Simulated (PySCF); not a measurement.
# C7H11GeNO at 2 levels of theory: results, times and hardware

C7H11GeNO (SMILES CC(=O)c1ccn(C)[c]1[GeH3]) has 21 atoms, and is taken here as neutral and with spin multiplicity 1. A run at the B3LYP/6-31G* level (180 basis functions) finished in 18 s in PySCF, on 1 thread of an Arm Neoverse V1. Every run below took under five minutes.

Neighbour distances include: Ge–C 1.94 Å, C–O 1.22 Å, C–N 1.35 to 1.44 Å, C–C 1.36 to 1.51 Å. Single point, run with PySCF 2.14.0 (with in-house routines). Settings: 6-31G* (180 functions); density fitting. B3LYP took 18 s on 1 thread of an Arm Neoverse V1. Result: energy −2480.07728 hartree, HOMO–LUMO gap 5.18 eV, dipole 3.91 D.

The geometry is the same as above. NMR calculation with field gradients, run with PySCF 2.14.0 (with in-house routines). Settings: 6-31G* (180 functions); density fitting. KT2 took 65 s on 1 thread of an Arm Neoverse V1. Result: mean C shielding 98.5 ppm, mean H shielding 28.42 ppm, HOMO–LUMO gap 3.68 eV.

Times are wall-clock times, each measured once on a shared host, where other jobs can slow it. Results belong to these settings; their convergence is not shown here.
